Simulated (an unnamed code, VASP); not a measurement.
How long does HSE06 take for YHf7O15?

The system is a supercell of composition YHf7O15 with a charge of −1 per cell. A run at the HSE06 level (23 atoms, 1×1×1 shifted k mesh) needed 7.0 s in the unnamed code, on one NVIDIA H100 GPU and 2 threads of an AMD EPYC 7R13 (Zen 3), building on an earlier run.

Cell: 23 atoms, edges of 7.192, 7.352 and 7.330 Å, angles of 58.7°, 60.8° and 60.5°, 11.91 Å³ per atom. Single points with forces, run with the unnamed code. Settings: a 1×1×1 shifted k mesh; no spin polarisation. Each one ran with one NVIDIA H100 GPU and 2 threads of an AMD EPYC 7R13 (Zen 3).

Method  Basis                         Gap (eV)  Largest force (eV/Å)  Wall time  Notes
PBE     PAW (an earlier set), 550 eV  1.49      0.025                 2.7 s
r²SCAN  PAW (an earlier set), 500 eV  1.73      0.174                 2.2 s
HSE06   PAW (an earlier set), 420 eV  2.40      0.227                 7.0 s      started from an earlier run; also populations and analysis of states

No ratio to PBE is drawn for r²SCAN or HSE06, since the runs differ in settings. At one k point in this cell, the results of HSE06 may be off.

Another structure of this composition: 23 atoms, edges of 7.471, 6.784 and 7.336 Å, angles of 63.8°, 65.7° and 61.7°, 12.35 Å³ per atom. Single points with forces and stress, computed with VASP 6.6.1. Settings: no spin polarisation.

Method  Basis                         k mesh         Largest force (eV/Å)  Hardware                      Notes
PBE     PAW (Hf_pv, O, Y_sv), 520 eV  1×1×1          0.604                 1 MPI rank, AMD EPYC (Zen 5)
r²SCAN  PAW (Hf_pv, O, Y_sv), 580 eV  1×1×1 shifted  0.410                 1 MPI rank, Intel Xeon        symmetry off
HSE06   PAW (Hf_pv, O, Y_sv), 520 eV  1×1×1 shifted  0.408                 1 MPI rank, Intel Xeon        PRECFOCK = Fast; symmetry off

Each step of the HSE06 (VASP) run was launched with:
    mpirun -np 1 vasp_std > vasp.out

Times are wall-clock times, each measured once on a shared host, where other jobs can slow it. Other jobs may have used the GPU too. The unnamed code was a development build of December 2026, and later builds may differ in speed. Gaps lie between the cell's highest filled and lowest empty level on the k mesh. The 1×1×1 mesh is coarse, and a denser one would cost more. The results hold for the settings shown, and need not be converged.
